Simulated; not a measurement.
What r²SCAN and CCSD(T) cost for C5H5OP

C5H5OP (SMILES C=Cc1cocp1) has 12 atoms, and is taken here as neutral and with spin multiplicity 1. A run at the CCSD(T)/def2-SVP level (127 basis functions) finished in 31 s, on 2 threads of an Arm Neoverse V2. Every run below took under a minute.

Neighbour distances: C–P 1.71 to 1.81 Å, C–O 1.35 Å, C–C 1.34 to 1.46 Å, C–H 1.09 to 1.10 Å. Single points, computed with an electronic-structure code. Hardware for each run: 2 threads of an Arm Neoverse V2.

Method   Basis                       Energy (hartree)  Correlation energy (hartree)  Wall time  Notes
MP2      def2-TZVPP (298 functions)  −609.07261        −1.17179                      14 s       11 frozen orbitals
CCSD(T)  def2-SVP (127 functions)    −608.51946        −1.04077                      31 s       11 frozen orbitals

No cost ratio is given, since the runs differ in settings.

Another geometry was used too. Neighbour distances: C–P 1.71 to 1.79 Å, C–O 1.33 to 1.34 Å, C–C 1.33 to 1.45 Å, C–H 1.08 Å. Single point, run with an electronic-structure code. Settings: def2-SVP (127 functions); no search from other starts. r²SCAN-D4 took 3.3 s on 2 threads of an Arm Neoverse V2. Result: energy −609.58542 hartree.

The CCSD(T)/def2-SVP run was launched with:
    dft run input.yaml --threads 2 --pin off --max-ram 4350MiB --events-out events.jsonl --progress --plain --runs-dir runs

Times are wall-clock times, each measured once on a shared host, where other jobs can slow it. The program was a development build of December 2026, and later builds may differ in speed. Unless noted, its times include a search for a lower state from other starts. Results belong to these settings; their convergence is not shown here.
